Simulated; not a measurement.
# C2H7GaSi: results and run times by method

C2H7GaSi (SMILES C[SiH](C)[Ga]) has 11 atoms, and is taken here as neutral and with spin multiplicity 1. A run at the CCSD(T)/def2-SVP level (113 basis functions) finished in 13 s, on 2 threads of an Arm Neoverse V1. Every run below took under a minute.

Neighbour distances: Ga–Si 2.59 Å, Si–C 1.90 Å, Si–H 1.51 Å, C–H 1.10 Å. Single points, computed with an electronic-structure code. Hardware for each run: 2 threads of an Arm Neoverse V1.

| Method | Basis | Energy (hartree) | Correlation energy (hartree) | Wall time | Notes |
| --- | --- | --- | --- | --- | --- |
| MP2 | def2-TZVPP (250 functions) | −2292.70843 | −0.68120 | 8.4 s | 16 frozen orbitals |
| CCSD(T) | def2-SVP (113 functions) | −2292.23807 | −0.64890 | 13 s | 16 frozen orbitals |

No ratio is drawn from the two times, since the runs differ in settings.

Another geometry was used too. Neighbour distances: Ga–Si 2.55 Å, Si–C 1.95 Å, Si–H 1.49 Å, C–H 1.09 to 1.10 Å. Single point, run with an electronic-structure code. Settings: def2-SVP (113 functions); no search from other starts. r²SCAN-D4 took 2.5 s on 2 threads of an Arm Neoverse V1. Result: energy −2294.25955 hartree.

The CCSD(T)/def2-SVP run was launched with `dft run input.yaml --threads 2 --pin off --max-ram 4350MiB --events-out events.jsonl --progress --plain --runs-dir runs`.

Times are wall-clock times, each measured once on a host shared with other jobs, which makes it rough. The program was a development build of December 2026, and later builds may differ in speed. Unless noted, its times include a search for a lower state from other starts. Results belong to these settings; their convergence is not shown here.
